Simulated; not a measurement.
Si2N2H5OCl at 11 levels of theory: results, times and hardware

Si2N2H5OCl has 11 atoms, and is taken here as neutral and with spin multiplicity 1. A run at the CCSD(T)/def2-TZVPP level (289 basis functions) took 84 s, on 4 threads of an Intel Xeon 6985P-C. Every run below took under five minutes.

Neighbour distances include: Si–Cl 2.04 Å, Si–Si 2.50 Å, Si–O 1.63 Å, Si–N 1.72 to 1.73 Å. Single points, computed with an electronic-structure code. Each one ran with 4 threads of an Intel Xeon 6985P-C.

Method     Basis                       Energy (hartree)  Correlation energy (hartree)  HOMO–LUMO gap (eV)  Dipole (D)  Wall time  Notes
BLYP-D4    def2-TZVPP (289 functions)  −1227.21876       –                             5.22                –           1.6 s
revPBE-D4  def2-TZVPP (289 functions)  −1227.01131       –                             5.29                –           1.6 s
B97M-V     def2-TZVPP (289 functions)  −1226.95330       –                             5.89                –           4.7 s
r²SCAN-D4  def2-TZVPP (289 functions)  −1227.08665       –                             5.98                2.37        3.2 s      also forces
HSE06-D4   def2-TZVPP (289 functions)  −1226.63746       –                             6.73                –           3.5 s
LC-ωPBE    def2-TZVPP (289 functions)  −1226.84052       –                             12.46               –           2.5 s
PBE0-D4    def2-TZVPP (289 functions)  −1226.66751       –                             7.51                –           3.0 s
PBE-QIDH   def2-TZVPP (289 functions)  −1226.38797       –                             –                   –           4.5 s      18 frozen orbitals
MP2        def2-QZVPP (531 functions)  −1225.58704       −1.15909                      –                   –           20 s       18 frozen orbitals
RPA@PBE    def2-TZVPP (289 functions)  −1226.02731       −1.71644                      –                   –           4.2 s      18 frozen orbitals
CCSD(T)    def2-TZVPP (289 functions)  −1225.54399       −1.15694                      –                   –           84 s       18 frozen orbitals

At the same numerical settings on the same kind of machine, PBE-QIDH/def2-TZVPP took about 2.9 times as long as BLYP-D4/def2-TZVPP, RPA@PBE/def2-TZVPP about 2.7 times and CCSD(T)/def2-TZVPP about 54 times. No ratio to BLYP-D4/def2-TZVPP is drawn for r²SCAN-D4/def2-TZVPP or MP2/def2-QZVPP, since the runs differ in settings.

The CCSD(T)/def2-TZVPP run was launched with:
    dft run in.yaml --threads 4 --pin off --events-out ev --progress --plain --max-ram 10444MiB

Each time is the wall time of a single run on a host shared with other jobs, which makes it rough. The times of the program are those of a development build of December 2026. Unless noted, its times include a search for a lower state from other starts. Results belong to these settings; their convergence is not shown here.
